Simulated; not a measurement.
# TiCl2: results and run times by method

The system is a sheet of composition TiCl2. A run at the r²SCAN level (3 atoms, 9×9×1 k mesh) finished in 71 s, on 1 thread of an Arm Neoverse V2. Every run below took under five minutes.

Cell: 3 atoms, edges of 3.277, 3.277 and 29.738 Å, angles of 90°, 90° and 120°. Single points with forces, stress, bands on a path, DOS, Bader charges, populations and fields on a grid, computed with an electronic-structure code. Settings: a 9×9×1 k mesh; no spin polarisation. Each run used 1 thread of an Arm Neoverse V2.
- PBE (plane waves to 420 eV with PAW): 36 s; gap 0.93 eV, largest force 0.001 eV/Å
- r²SCAN (plane waves to 500 eV with PAW): 71 s; gap 1.04 eV, largest force 0.073 eV/Å

No ratio is drawn from the two times, since the runs differ in settings.

The r²SCAN run was launched with `dft run input.yaml --threads 1 --pin off --max-ram 2048MiB --backend cpu --events-out ev --progress --plain --runs-dir out`.

Each time is the wall time of a single run on a shared host, where other jobs can slow it. The times of the program are those of a development build of December 2026. Gaps are read on the k mesh, which can miss the band edges. The results hold for the settings shown, and need not be converged.
